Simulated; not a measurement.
AlBH3 at 11 levels of theory: results, times and hardware

AlBH3 has 5 atoms, and is taken here as neutral and with spin multiplicity 4, which need not be its ground state. A run at the CCSDT(Q)/cc-pVTZ level (106 basis functions) finished in 12 s, on one NVIDIA H100 GPU and 2 threads of an AMD EPYC 7R13 (Zen 3). Every run below took under a minute.

Neighbour distances: Al–B 2.04 Å, Al–H 1.59 Å, B–H 1.19 Å. Single points, run with an electronic-structure code. Settings: cc-pVTZ (106 functions); unrestricted.

Method    Energy (hartree)  Correlation energy (hartree)  Wall time  Hardware                                            Notes
PBE       −268.67734        –                             1.9 s      1 × NVIDIA H100 + 2 threads, AMD EPYC 7R13 (Zen 3)
B97M-V    −268.81960        –                             3.3 s      1 × NVIDIA H100 + 2 threads, AMD EPYC 7R13 (Zen 3)
r²SCAN    −268.82481        –                             3.0 s      1 × NVIDIA H100 + 2 threads, AMD EPYC 7R13 (Zen 3)
HF        −268.17042        –                             0.72 s     1 thread, AMD EPYC 7R13 (Zen 3)
B3LYP     −268.88925        –                             1.9 s      1 × NVIDIA H100 + 2 threads, AMD EPYC 7R13 (Zen 3)
PBE0      −268.70823        –                             2.2 s      1 × NVIDIA H100 + 2 threads, AMD EPYC 7R13 (Zen 3)
ωB97M-V   −268.80886        –                             2.3 s      1 × NVIDIA H100 + 2 threads, AMD EPYC 7R13 (Zen 3)
B2PLYP    −268.70504        –                             1.6 s      1 × NVIDIA H100 + 2 threads, AMD EPYC 7R13 (Zen 3)  6 frozen orbitals
RPA@PBE   −268.48421        −0.34834                      2.8 s      1 × NVIDIA H100 + 2 threads, AMD EPYC 7R13 (Zen 3)  6 frozen orbitals
CCSD(T)   −268.34729        −0.17686                      2.8 s      1 × NVIDIA H100 + 2 threads, AMD EPYC 7R13 (Zen 3)  6 frozen orbitals
CCSDT(Q)  −268.34901        −0.17858                      12 s       1 × NVIDIA H100 + 2 threads, AMD EPYC 7R13 (Zen 3)  6 frozen orbitals

No ratio to PBE is drawn for the higher levels, because of searches for a lower state. CCSDT(Q) lies 1.72 millihartree below CCSD(T).

The CCSDT(Q) run was launched with:
    dft run in.yaml --threads 2 --pin off --events-out ev --progress --plain --max-ram 15360MiB --backend cuda --devices 0, --max-vram 18GiB

Times are wall-clock times, each measured once on a host shared with other jobs, which makes it rough. Other jobs may have used the GPU too. The program was a development build of December 2026, and later builds may differ in speed. Unless noted, its times include a search for a lower state from other starts. Results belong to these settings; their convergence is not shown here.
